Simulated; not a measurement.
# Timings for C4H4BNOS: r²SCAN, CCSD(T) and more

C4H4BNOS (SMILES Bc1csc(C=O)n1) has 12 atoms, and is taken here as neutral and with spin multiplicity 1. A run at the CCSD(T)/def2-SVP level (136 basis functions) took 19 s, on 2 threads of an Intel Xeon 6975P-C (Granite Rapids). Every run below took under a minute.

Neighbour distances include: C–S 1.70 to 1.75 Å, C–O 1.20 Å, C–N 1.29 to 1.38 Å, C–C 1.39 to 1.47 Å. Single points, run with an electronic-structure code. Each one ran with 2 threads of an Intel Xeon 6975P-C (Granite Rapids).

| Method | Basis | Energy (hartree) | Correlation energy (hartree) | Wall time | Notes |
| --- | --- | --- | --- | --- | --- |
| MP2 | def2-TZVPP (315 functions) | −706.73500 | −1.31561 | 11 s | 12 frozen orbitals |
| CCSD(T) | def2-SVP (136 functions) | −706.07691 | −1.15131 | 19 s | 12 frozen orbitals |

No cost ratio is given, since the runs differ in settings.

Another geometry was used too. Neighbour distances include: C–S 1.70 to 1.77 Å, C–O 1.20 Å, C–N 1.29 to 1.36 Å, C–C 1.39 to 1.45 Å. Single point, run with an electronic-structure code. Settings: def2-SVP (136 functions); no search from other starts. r²SCAN-D4 took 2.5 s on 2 threads of an Intel Xeon 6975P-C (Granite Rapids). Result: energy −707.26007 hartree, HOMO–LUMO gap 3.23 eV.

The CCSD(T)/def2-SVP run was launched with `dft run input.yaml --threads 2 --pin off --max-ram 5220MiB --events-out events.jsonl --progress --plain --runs-dir runs`.

Times are wall-clock times, each measured once on a host shared with other jobs, which makes it rough. The times of the program are those of a development build of December 2026. Unless noted, its times include a search for a lower state from other starts. Results belong to these settings; their convergence is not shown here.
